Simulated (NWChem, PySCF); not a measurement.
# Timings for C3H3N2: SVWN5, PBE0 and more

C3H3N2 (SMILES c1c[n-]cn1) has 8 atoms, and is taken here with a charge of −1 and with spin multiplicity 1. A run at the PBE0-D3(BJ)/ma-def2-TZVP level (193 basis functions) finished in PySCF, on 1 thread of an Arm Neoverse V1.

Neighbour distances: C–N 1.33 to 1.36 Å, C–C 1.37 Å, C–H 1.08 Å. Single points with forces, computed with NWChem 7.3.0. Hardware for each run: 1 thread of an AMD EPYC 9R14 (Zen 4).

| Method | Basis | Energy (hartree) | Correlation energy (hartree) | HOMO–LUMO gap (eV) | Wall time | Notes |
| --- | --- | --- | --- | --- | --- | --- |
| SVWN5 | 6-311+G** (128 functions) | −223.78806 | – | 3.80 | 29 s |  |
| HF | def2-SVP (85 functions) | −224.05922 | – | 12.96 | 11 s |  |
| B3LYP | STO-3G (28 functions) | −222.64137 | – | – | 7.2 s |  |
| PBE0 | def2-SVP (85 functions) | −225.21240 | – | – | 24 s |  |
| MP2 | STO-3G (28 functions) | −221.56949 | −0.27988 | – | 3.6 s | 5 frozen orbitals |

No ratio to SVWN5/6-311+G** is drawn for B3LYP/STO-3G, PBE0/def2-SVP or MP2/STO-3G, since the runs differ in settings. The highest filled level lies above zero in at least one run, where the extra charge is then held only by the finite basis.

Another geometry was used too. Neighbour distances: C–N 1.34 to 1.36 Å, C–C 1.39 Å, C–H 1.09 to 1.10 Å. Single points, run with PySCF 2.14.0 (with in-house routines). Settings: ma-def2-TZVP (193 functions); density fitting. Each one ran with 1 thread of an Arm Neoverse V1.

| Method | Energy (hartree) | HOMO–LUMO gap (eV) | Notes |
| --- | --- | --- | --- |
| r²SCAN-D3(BJ) | −225.61025 | 3.67 |  |
| PBE0-D3(BJ) | −225.53351 | 5.27 | continuum solvent, toluene |

No cost ratio is given, since the runs differ in settings. The highest filled level lies above zero in at least one run, where the extra charge is then held only by the finite basis.

The MP2/STO-3G run was launched with `nwchem mol.nw > mol.out`.

Each time is the wall time of a single run on a shared host, where other jobs can slow it. The results hold for the settings shown, and need not be converged.
